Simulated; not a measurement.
Timings for B2SiH5F: HF and r²SCAN

B2SiH5F (SMILES [BH3-][SiH+]BF) has 9 atoms, and is taken here as neutral and with spin multiplicity 1. A run at the r²SCAN-D4/def2-SVP level (85 basis functions) took 1.3 s, on 2 threads of an Arm Neoverse V1.

Neighbour distances: B–Si 1.94 to 2.02 Å, B–F 1.31 Å, Si–H 1.49 Å, B–H 1.18 to 1.20 Å. Single points, run with an electronic-structure code. Each one ran with 2 threads of an Arm Neoverse V1.

Method     Basis                    Energy (hartree)  Wall time  Notes
r²SCAN-D4  def2-SVP (85 functions)  −441.67110        1.3 s      no search from other starts
HF         STO-3G (29 functions)    −435.25813        0.10 s

No ratio is drawn from the two times, since the runs differ in settings.

The r²SCAN-D4/def2-SVP run was launched with:
    dft run input.yaml --threads 2 --pin off --max-ram 4350MiB --events-out events.jsonl --progress --plain --runs-dir runs

Each time is the wall time of a single run on a host shared with other jobs, which makes it rough. The times of the program are those of a development build of December 2026. Unless noted, its times include a search for a lower state from other starts. Results belong to these settings; their convergence is not shown here.
